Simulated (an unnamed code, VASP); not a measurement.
# GeSi15C15: results and run times by method

The system is a supercell of composition GeSi15C15. A run at the PBE0 level (31 atoms, 1×1×1 k mesh) took 2.3 min in VASP, with 1 MPI rank on an AMD EPYC (Zen 5).

Cell: 31 atoms, edges of 7.586 Å, angles of 109.5°, 10.84 Å³ per atom. Single points with forces and stress, computed with VASP 6.6.1. Settings: plane waves to 520 eV with PAW (C, Ge_d, Si); a 1×1×1 k mesh; no spin polarisation.

| Method | Gap (eV) | Pressure (GPa) | Largest force (eV/Å) | Wall time | Hardware | Notes |
| --- | --- | --- | --- | --- | --- | --- |
| PBE | – | 1.1 | 0.025 | 2.0 min | 1 MPI rank, Intel Xeon Platinum 8259CL (Cascade Lake) |  |
| PBE0 | 1.77 | −4.6 | 0.294 | 2.3 min | 1 MPI rank, AMD EPYC (Zen 5) | PRECFOCK = Fast |

No ratio is drawn from the two times, since the runs differ in hardware. The time of PBE0 includes a first step with PBE, which took 41 s.

Cell: 31 atoms, edges of 7.586 Å, angles of 109.5°, 10.84 Å³ per atom. Its atoms' positions may differ from those above. Single points with forces, computed with the unnamed code. Settings: no spin polarisation. Hardware for each run: 8 threads of an Arm Neoverse N1.

| Method | Basis | k mesh | Gap (eV) | Largest force (eV/Å) |
| --- | --- | --- | --- | --- |
| PBE | PAW (an earlier set), 420 eV | 2×2×2 shifted | 0.69 | 0.142 |
| r²SCAN | PAW (an earlier set), 500 eV | 1×1×1 shifted | 1.38 | 0.238 |

Each step of the PBE0 run was launched with `mpirun -np 1 vasp_gam > vasp.out`.

Times are wall-clock times, each measured once on a host shared with other jobs, which makes it rough. The unnamed code was a development build of December 2026. Gaps lie between the cell's highest filled and lowest empty level on the k mesh. The 1×1×1 mesh is coarse, and a denser one would cost more. Results belong to these settings; their convergence is not shown here.
